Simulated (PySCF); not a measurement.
How long does PBE0 take for C6H8BNO2?

C6H8BNO2 (SMILES Cc1ccc(B(O)O)nc1) has 18 atoms, and is taken here as neutral and with spin multiplicity 1. An NMR calculation at the PBE0/pcSseg-1 level (210 basis functions) took 32 s in PySCF, on 1 thread of an Arm Neoverse V1. Every run below took under five minutes.

Neighbour distances include: C–N 1.33 to 1.35 Å, B–O 1.35 to 1.36 Å, C–C 1.39 to 1.50 Å, B–C 1.58 Å. TDDFT calculation with polarisability, computed with PySCF 2.14.0 (with in-house routines). Settings: def2-SVPD (270 functions); density fitting; continuum solvent, acetone. CAM-B3LYP (6 singlets) took 69 s on 1 thread of an Arm Neoverse V1. Result: lowest singlet excitation 4.98 eV, HOMO–LUMO gap 8.45 eV.

The geometry is the same as above. NMR calculation, run with PySCF 2.14.0 (with in-house routines). Settings: pcSseg-1 (210 functions); density fitting; continuum solvent, cyclohexane. PBE0 took 32 s on 1 thread of an Arm Neoverse V1. Result: mean C shielding 59.5 ppm, mean H shielding 25.79 ppm, HOMO–LUMO gap 6.28 eV.

Each time is the wall time of a single run on a shared host, where other jobs can slow it. The results hold for the settings shown, and need not be converged.
